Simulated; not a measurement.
# Timings for YC2: PBE and r²SCAN

The system is a crystal of composition YC2. A run at the r²SCAN level (6 atoms, 10×10×6 k mesh) finished in 45 s, on 1 thread of an Intel Xeon Platinum 8488C (Sapphire Rapids). Every run below took under a minute.

Starting cell: 6 atoms, space group C2/m, edges of 4.710, 4.710 and 7.209 Å, angles of 118.6°, 118.6° and 39.6°, 14.63 Å³ per atom. Relaxation of cell and atoms, run with an electronic-structure code. Settings: plane waves to 420 eV with PAW; a 5×5×3 k mesh; no spin polarisation. PBE took 44 s on 1 thread of an Intel Xeon Platinum 8488C (Sapphire Rapids). Result: relaxed volume 14.41 Å³/atom, no gap.

Another cell: 6 atoms, space group C2/m, edges of 3.975, 3.975 and 7.018 Å, angles of 105.1°, 105.1° and 54.7°, 14.42 Å³ per atom. Single point with forces and stress, run with an electronic-structure code. Settings: plane waves to 500 eV with PAW; a 10×10×6 k mesh; no spin polarisation. r²SCAN took 45 s on 1 thread of an Intel Xeon Platinum 8488C (Sapphire Rapids). Result: no gap, pressure −1.0 GPa, largest force 0.530 eV/Å.

The forces show that the atoms are well away from equilibrium.

The r²SCAN run was launched with `dft run input.yaml --threads 1 --pin off --max-ram 2560MiB --backend cpu --events-out ev --progress --plain --runs-dir out`.

Times are wall-clock times, each measured once on a host shared with other jobs, which makes it rough. The program was a development build of December 2026, and later builds may differ in speed. The results hold for the settings shown, and need not be converged.
